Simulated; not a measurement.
# Timings for Mg64Si31I: PBEsol and HSE06

The system is a supercell of composition Mg64Si31I with a charge of +3 per cell. A run at the HSE06 level (96 atoms, 1×1×1 shifted k mesh) took 37 s, on one NVIDIA GB200 GPU and 8 threads of an Arm Neoverse V2. Every run below took under a minute.

Cell: 96 atoms, edges of 12.649 Å, angles of 90°, 21.08 Å³ per atom. Single point with forces, populations and analysis of states, run with an electronic-structure code. Settings: plane waves to 420 eV with PAW; a 1×1×1 shifted k mesh; no spin polarisation; symmetry off. HSE06 took 37 s on one NVIDIA GB200 GPU and 8 threads of an Arm Neoverse V2. Result: gap 0.95 eV, largest force 0.045 eV/Å.

Starting cell: 96 atoms, edges of 12.649 Å, angles of 90°, 21.08 Å³ per atom. Its atoms' positions may differ from those above. Relaxation of the atoms, run with an electronic-structure code. Further output: populations. Settings: plane waves to 420 eV with PAW; a 1×1×1 shifted k mesh; no spin polarisation; symmetry off. PBEsol took 4.7 s on one NVIDIA GB200 GPU and 8 threads of an Arm Neoverse V2. Result: gap 0.45 eV.

The HSE06 run was launched with `dft run in.yaml --threads 8 --pin off --max-ram 118750MiB --runs-dir r --events-out ev --progress --plain --backend cuda --devices 0, --max-vram 170GiB`.

Each time is the wall time of a single run on a host shared with other jobs, which makes it rough. Other jobs may have used the GPU too. The program was a development build of December 2026, and later builds may differ in speed. Gaps lie between the cell's highest filled and lowest empty level on the k mesh. The results hold for the settings shown, and need not be converged.
